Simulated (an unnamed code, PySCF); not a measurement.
# Timings for C4H11NSi: r²SCAN and more

C4H11NSi (SMILES [SiH3]NCC1CC1) has 17 atoms, and is taken here as neutral and with spin multiplicity 1. A TDDFT calculation at the PBE0/def2-SVPD level (212 basis functions) finished in PySCF.

Neighbour distances include: Si–N 1.72 Å, C–N 1.45 Å, C–C 1.50 to 1.51 Å, Si–H 1.46 to 1.47 Å. Single points, run with the unnamed code. Each run used 4 threads of an Arm Neoverse V1.

| Method | Basis | Energy (hartree) | Wall time | Notes |
| --- | --- | --- | --- | --- |
| r²SCAN-D4 | def2-SVP (143 functions) | −502.85818 | 2.0 s | no search from other starts |
| HF | STO-3G (45 functions) | −495.34890 | 0.18 s |  |

No ratio is drawn from the two times, since the runs differ in settings.

Another geometry was used too. Neighbour distances include: Si–N 1.71 Å, C–N 1.44 Å, C–C 1.50 to 1.51 Å, Si–H 1.46 to 1.47 Å. TDDFT calculation with polarisability, run with PySCF 2.14.0 (with in-house routines). Settings: def2-SVPD (212 functions); density fitting; PBE0 (6 singlets and 2 triplets). Result: lowest singlet excitation 5.71 eV, HOMO–LUMO gap 7.10 eV.

The r²SCAN-D4/def2-SVP run was launched with `dft run input.yaml --threads 4 --pin off --max-ram 7830MiB --events-out events.jsonl --progress --plain --runs-dir runs`.

Each time is the wall time of a single run on a shared host, where other jobs can slow it. The times of the unnamed code are those of a development build of December 2026. Unless noted, its times include a search for a lower state from other starts. The results hold for the settings shown, and need not be converged.
